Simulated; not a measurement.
# GaH2SOF: results and run times by method

GaH2SOF (SMILES [F][GaH][O]S) has 6 atoms, and is taken here as neutral and with spin multiplicity 1. A geometry optimisation at the B3LYP/def2-SVP level (88 basis functions) needed 75 s, on 1 thread of an Arm Neoverse N1. Every run below took under five minutes.

Neighbour distances at the start include: Ga–F 1.73 Å, Ga–O 1.78 Å, S–O 1.67 Å, Ga–H 1.52 Å. Geometry optimisations, run with an electronic-structure code.
- PBE (def2-mTZVP, 107 functions): 13 s on 2 threads of an Intel Xeon Platinum 8488C (Sapphire Rapids); energy −2498.78638 hartree, dipole 2.74 D
- B3LYP (def2-SVP, 88 functions): 75 s on 1 thread of an Arm Neoverse N1; energy −2498.89416 hartree, dipole 2.84 D
- PBE0 (def2-SVP, 88 functions): 50 s on 1 thread of an Arm Neoverse V1; energy −2498.26036 hartree, dipole 2.81 D

No ratio to PBE/def2-mTZVP is drawn for B3LYP/def2-SVP or PBE0/def2-SVP, since the runs differ in hardware and settings.

The B3LYP/def2-SVP run was launched with `dft run input.yaml --threads 1 --pin off --max-ram 2048MiB --backend cpu --events-out ev --progress --plain --runs-dir out`.

Times are wall-clock times, each measured once on a shared host, where other jobs can slow it. The program was a development build of December 2026, and later builds may differ in speed. Unless noted, its times include a search for a lower state from other starts. Results belong to these settings; their convergence is not shown here.
